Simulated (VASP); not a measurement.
# How long does r²SCAN take for Zn6S6?

The system is a supercell of composition Zn6S6. A run at the r²SCAN level (12 atoms, 9×9×2 k mesh) needed 15 min in VASP, with 1 MPI rank on an AMD EPYC (Zen 5).

Cell: 12 atoms, edges of 3.849, 3.849 and 18.856 Å, angles of 90°, 90° and 120°, 20.16 Å³ per atom. Single point with forces and stress, run with VASP 6.6.1. Settings: plane waves to 400 eV with PAW (S, Zn); a 9×9×2 k mesh; no spin polarisation. PBE took 4.1 min with 1 MPI rank on an AMD EPYC (Zen 5). Result: gap 2.02 eV, pressure −0.1 GPa.

Another structure of this composition: 12 atoms, edges of 3.811, 3.811 and 18.672 Å, angles of 90°, 90° and 120°, 19.58 Å³ per atom. Single point with forces and stress, computed with VASP 6.6.1. Settings: plane waves to 440 eV with PAW (S, Zn); a 9×9×2 k mesh; no spin polarisation. r²SCAN took 15 min with 1 MPI rank on an AMD EPYC (Zen 5). Result: gap 2.71 eV, pressure −0.2 GPa.

The time of r²SCAN includes a first step with PBE, which took 4.0 min.

Each step of the r²SCAN run was launched with `mpirun -np 1 vasp_std > vasp.out`.

Times are wall-clock times, each measured once on a shared host, where other jobs can slow it. Gaps lie between the cell's highest filled and lowest empty level on the k mesh. Results belong to these settings; their convergence is not shown here.
